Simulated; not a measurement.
# The cost of calculations on SiH4SO2

SiH4SO2 (SMILES O[SiH](O)S) has 8 atoms, and is taken here as neutral and with spin multiplicity 3, which need not be its ground state. A run at the PBE0/def2-TZVPD level (205 basis functions) needed 14 s, on 2 threads of an Arm Neoverse V1.

Neighbour distances include: Si–S 2.15 Å, Si–O 1.65 Å, S–H 1.35 Å, Si–H 1.48 Å. Single point, computed with an electronic-structure code. Settings: def2-TZVPD (205 functions); unrestricted. PBE0 took 14 s on 2 threads of an Arm Neoverse V1. Result: energy −840.14073 hartree.

Another geometry was used too. Neighbour distances include: Si–S 2.16 Å, Si–O 1.61 to 1.62 Å, S–H 1.32 Å, Si–H 1.45 Å. Single point, run with an electronic-structure code. Settings: def2-SVP (84 functions); unrestricted; no search from other starts. r²SCAN-D4 took 3.0 s on 2 threads of an Arm Neoverse V1. Result: energy −839.96856 hartree.

The PBE0/def2-TZVPD run was launched with `dft run input.yaml --threads 2 --pin off --max-ram 4350MiB --events-out events.jsonl --progress --plain --runs-dir runs`.

Each time is the wall time of a single run on a host shared with other jobs, which makes it rough. The times of the program are those of a development build of December 2026. Unless noted, its times include a search for a lower state from other starts. Results belong to these settings; their convergence is not shown here.
